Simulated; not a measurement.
# C2HFN2O: results and run times by method

C2HFN2O (SMILES Fc1ncno1) has 7 atoms, and is taken here as neutral and with spin multiplicity 1. A run at the CCSD(T)/def2-SVP level (89 basis functions) needed 5.1 s, on 2 threads of an Arm Neoverse V2.

Neighbour distances include: C–F 1.30 Å, N–O 1.40 Å, C–O 1.32 Å, C–N 1.29 to 1.37 Å. Single points, computed with an electronic-structure code. Hardware for each run: 2 threads of an Arm Neoverse V2.

| Method | Basis | Energy (hartree) | Correlation energy (hartree) | Wall time | Notes |
| --- | --- | --- | --- | --- | --- |
| MP2 | def2-TZVPP (200 functions) | −360.76836 | −1.17002 | 2.7 s | 6 frozen orbitals |
| CCSD(T) | def2-SVP (89 functions) | −360.14307 | −0.98256 | 5.1 s | 6 frozen orbitals |

No cost ratio is given, since the runs differ in settings.

Another geometry was used too. Neighbour distances include: C–F 1.30 Å, N–O 1.36 Å, C–O 1.33 Å, C–N 1.29 to 1.36 Å. Single point, computed with an electronic-structure code. Settings: def2-SVP (89 functions); no search from other starts. r²SCAN-D4 took 1.2 s on 2 threads of an Arm Neoverse V2. Result: energy −360.87027 hartree.

The CCSD(T)/def2-SVP run was launched with `dft run input.yaml --threads 2 --pin off --max-ram 4350MiB --events-out events.jsonl --progress --plain --runs-dir runs`.

Each time is the wall time of a single run on a host shared with other jobs, which makes it rough. The times of the program are those of a development build of December 2026. Unless noted, its times include a search for a lower state from other starts. Results belong to these settings; their convergence is not shown here.
